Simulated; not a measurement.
# How long does r²SCAN take for Si3H3?

Si3H3 (SMILES [Si]=[SiH][SiH2]) has 6 atoms, and is taken here as neutral and with spin multiplicity 2. A run at the r²SCAN-D4/def2-SVP level (69 basis functions) needed 4.2 s, on 1 thread of an Intel Xeon Platinum 8259CL (Cascade Lake). Every run below took under ten seconds.

Neighbour distances: Si–Si 2.20 to 2.23 Å, Si–H 1.48 to 1.52 Å. Single points, run with an electronic-structure code. Settings: unrestricted. Each run used 1 thread of an Intel Xeon Platinum 8259CL (Cascade Lake).
- r²SCAN-D4 (def2-SVP, 69 functions; no search from other starts): 4.2 s; energy −869.78593 hartree
- HF (STO-3G, 30 functions): 1.7 s; energy −858.37668 hartree

No ratio is drawn from the two times, since the runs differ in settings. ⟨S²⟩ of the unrestricted determinant reaches 1.40, against 0.75 for a pure spin state.

The r²SCAN-D4/def2-SVP run was launched with `dft run input.yaml --threads 1 --pin off --max-ram 2610MiB --events-out events.jsonl --progress --plain --runs-dir runs`.

Times are wall-clock times, each measured once on a host shared with other jobs, which makes it rough. The program was a development build of December 2026, and later builds may differ in speed. Unless noted, its times include a search for a lower state from other starts. Results belong to these settings; their convergence is not shown here.
